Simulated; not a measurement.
# C3H8O4Si at 2 levels of theory: results, times and hardware

C3H8O4Si (SMILES CO[SiH2]OC(=O)OC) has 16 atoms, and is taken here as neutral and with spin multiplicity 1. A run at the r²SCAN-D4/def2-SVP level (156 basis functions) needed 2.5 s, on 4 threads of an Arm Neoverse V1. Every run below took under ten seconds.

Neighbour distances: Si–O 1.60 to 1.67 Å, C–O 1.20 to 1.42 Å, Si–H 1.44 to 1.46 Å, C–H 1.09 Å. Single points, run with an electronic-structure code. Hardware for each run: 4 threads of an Arm Neoverse V1.

| Method | Basis | Energy (hartree) | Wall time | Notes |
| --- | --- | --- | --- | --- |
| r²SCAN-D4 | def2-SVP (156 functions) | −708.95143 | 2.5 s | no search from other starts |
| HF | STO-3G (52 functions) | −697.89003 | 0.24 s |  |

No cost ratio is given, since the runs differ in settings.

The r²SCAN-D4/def2-SVP run was launched with `dft run input.yaml --threads 4 --pin off --max-ram 7830MiB --events-out events.jsonl --progress --plain --runs-dir runs`.

Each time is the wall time of a single run on a shared host, where other jobs can slow it. The times of the program are those of a development build of December 2026. Unless noted, its times include a search for a lower state from other starts. The results hold for the settings shown, and need not be converged.
